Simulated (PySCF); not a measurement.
# How long does M06-2X take for CHClF2Zn?

CHClF2Zn has 6 atoms, and is taken here with a charge of +2 and with spin multiplicity 1. A run at the M06-2X/def2-TZVPD level (223 basis functions) finished in 10 s in PySCF, on 1 thread of an Arm Neoverse V1. Every run below took under a minute.

Neighbour distances: Zn–Cl 2.07 Å, C–F 1.23 Å, C–H 1.11 Å. No bond of normal length joins CHF2 and ZnCl, which come within 87.91 Å. Single points, computed with PySCF 2.14.0 (with in-house routines). Settings: density fitting. Each run used 1 thread of an Arm Neoverse V1.

| Method | Basis | Energy (hartree) | HOMO–LUMO gap (eV) | Wall time |
| --- | --- | --- | --- | --- |
| M06-2X | def2-TZVPD (223 functions) | −2477.27354 | 5.86 | 10 s |
| ωB97X-D3(BJ) | def2-TZVP (184 functions) | −2477.38662 | 8.33 | 7.1 s |

No cost ratio is given, since the runs differ in settings.

Each time is the wall time of a single run on a host shared with other jobs, which makes it rough. Results belong to these settings; their convergence is not shown here.
